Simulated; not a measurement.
# How long does CCSD(T) take for CH7CuSi2?

CH7CuSi2 (SMILES C[SiH+][Cu-][SiH3]) has 11 atoms, and is taken here as neutral and with spin multiplicity 1. A run at the CCSD(T)/def2-SVP level (116 basis functions) took 22 s, on 2 threads of an Arm Neoverse V1. Every run below took under a minute.

Neighbour distances: Cu–Si 2.11 to 2.23 Å, Si–C 1.90 Å, Si–H 1.50 to 1.51 Å, C–H 1.09 to 1.10 Å. Single points, computed with an electronic-structure code. Hardware for each run: 2 threads of an Arm Neoverse V1.

| Method | Basis | Energy (hartree) | Correlation energy (hartree) | HOMO–LUMO gap (eV) | Dipole (D) | Wall time | Notes |
| --- | --- | --- | --- | --- | --- | --- | --- |
| PBE0 | def2-TZVPD (234 functions) | −2261.27620 | – | 3.38 | 2.92 | 12 s | also forces |
| MP2 | def2-TZVPP (277 functions) | −2260.03799 | −1.33933 | – | – | 12 s | 16 frozen orbitals |
| CCSD(T) | def2-SVP (116 functions) | −2259.03606 | −0.81368 | – | – | 22 s | 16 frozen orbitals |

No ratio to PBE0/def2-TZVPD is drawn for MP2/def2-TZVPP or CCSD(T)/def2-SVP, since the runs differ in settings.

Another geometry was used too. Neighbour distances: Cu–Si 2.27 to 2.37 Å, Si–C 1.92 Å, Si–H 1.49 to 1.50 Å, C–H 1.09 Å. Single point, run with an electronic-structure code. Settings: def2-SVP (116 functions); no search from other starts. r²SCAN-D4 took 2.8 s on 2 threads of an Arm Neoverse V1. Result: energy −2261.23677 hartree.

The CCSD(T)/def2-SVP run was launched with `dft run input.yaml --threads 2 --pin off --max-ram 4350MiB --events-out events.jsonl --progress --plain --runs-dir runs`.

Times are wall-clock times, each measured once on a host shared with other jobs, which makes it rough. The times of the program are those of a development build of December 2026. Unless noted, its times include a search for a lower state from other starts. The results hold for the settings shown, and need not be converged.
